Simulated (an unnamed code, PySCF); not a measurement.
The cost of calculations on C2H8OSi

C2H8OSi has 12 atoms, and is taken here as neutral and with spin multiplicity 1. A run at the CCSD(T)/def2-TZVPP level (247 basis functions) took 2.6 min in the unnamed code, on 4 threads of an Arm Neoverse N1.

Neighbour distances include: Si–O 1.66 Å, Si–C 1.86 to 1.87 Å, Si–H 1.50 Å, O–H 0.96 Å. The geometry need not be a minimum. Single points, computed with the unnamed code. Each one ran with 4 threads of an Arm Neoverse N1.

Method     Basis                       Energy (hartree)  Correlation energy (hartree)  HOMO–LUMO gap (eV)  Wall time  Notes
LDA        def2-TZVPP (247 functions)  −443.40280        –                             –                   1.6 s
PBE-D4     def2-TZVPP (247 functions)  −445.54370        –                             –                   2.8 s
B97M-V     def2-TZVPP (247 functions)  −445.79749        –                             –                   12 s
r²SCAN-D4  def2-TZVPP (247 functions)  −445.77822        –                             –                   5.5 s
HF         STO-3G (32 functions)       −438.96014        –                             –                   0.15 s
B3LYP-D4   def2-TZVPP (247 functions)  −445.93424        –                             –                   3.5 s
PBE0-D4    def2-TZVPP (247 functions)  −445.59180        –                             8.95                3.9 s
ωB97M-V    def2-TZVPP (247 functions)  −445.79125        –                             –                   12 s
B2PLYP     def2-TZVPP (247 functions)  −445.64220        –                             –                   7.0 s      8 frozen orbitals
MP2        def2-QZVPP (481 functions)  −445.13744        −0.77926                      –                   29 s       8 frozen orbitals
RPA@PBE    def2-TZVPP (247 functions)  −445.51815        −1.22187                      –                   7.0 s      8 frozen orbitals
CCSD(T)    def2-TZVPP (247 functions)  −445.13941        −0.79824                      –                   2.6 min    8 frozen orbitals

At the same numerical settings on the same kind of machine, B2PLYP/def2-TZVPP took about 2.5 times as long as PBE-D4/def2-TZVPP, RPA@PBE/def2-TZVPP about 2.5 times and CCSD(T)/def2-TZVPP about 57 times. No ratio to PBE-D4/def2-TZVPP is drawn for MP2/def2-QZVPP, since the runs differ in settings.

Another geometry was used too. Neighbour distances include: Si–O 1.63 Å, Si–C 1.89 to 1.90 Å, Si–H 1.47 Å, O–H 0.95 Å. NMR calculations with field gradients, computed with PySCF 2.14.0 (with in-house routines). Settings: density fitting. Hardware for each run: 1 thread of an Intel Xeon 6975P-C (Granite Rapids).

Method  Basis                         Mean C shielding (ppm)  Mean H shielding (ppm)  HOMO–LUMO gap (eV)  Notes
revPBE  aug-pcSseg-1 (183 functions)  182.1                   30.81                   6.00
PBE0    cc-pVTZ (236 functions)       190.1                   30.71                   9.34                continuum solvent, acetone

The CCSD(T)/def2-TZVPP run was launched with:
    dft run in.yaml --threads 4 --pin off --events-out ev --progress --plain --max-ram 9574MiB

Times are wall-clock times, each measured once on a shared host, where other jobs can slow it. The unnamed code was a development build of December 2026, and later builds may differ in speed. Unless noted, its times include a search for a lower state from other starts. The results hold for the settings shown, and need not be converged.
